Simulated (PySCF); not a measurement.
# The cost of calculations on C7H10N2

C7H10N2 (SMILES CCc1nnccc1C) has 19 atoms, and is taken here as neutral and with spin multiplicity 1. An NMR calculation at the PBE0/pcSseg-1 level (203 basis functions) finished in 32 s in PySCF, on 1 thread of an Arm Neoverse V1. Every run below took under a minute.

Neighbour distances: N–N 1.32 Å, C–N 1.32 to 1.33 Å, C–C 1.38 to 1.52 Å, C–H 1.09 to 1.11 Å. NMR calculations, run with PySCF 2.14.0 (with in-house routines). Settings: pcSseg-1 (203 functions); density fitting. Each one ran with 1 thread of an Arm Neoverse V1.

| Method | Mean C shielding (ppm) | Mean H shielding (ppm) | HOMO–LUMO gap (eV) | Wall time | Notes |
| --- | --- | --- | --- | --- | --- |
| CAM-B3LYP | 87.8 | 28.02 | 7.93 | 44 s |  |
| PBE0 | 90.4 | 27.81 | 5.62 | 32 s | continuum solvent, dichloromethane |

No ratio is drawn from the two times, since the runs differ in settings.

Each time is the wall time of a single run on a host shared with other jobs, which makes it rough. The results hold for the settings shown, and need not be converged.
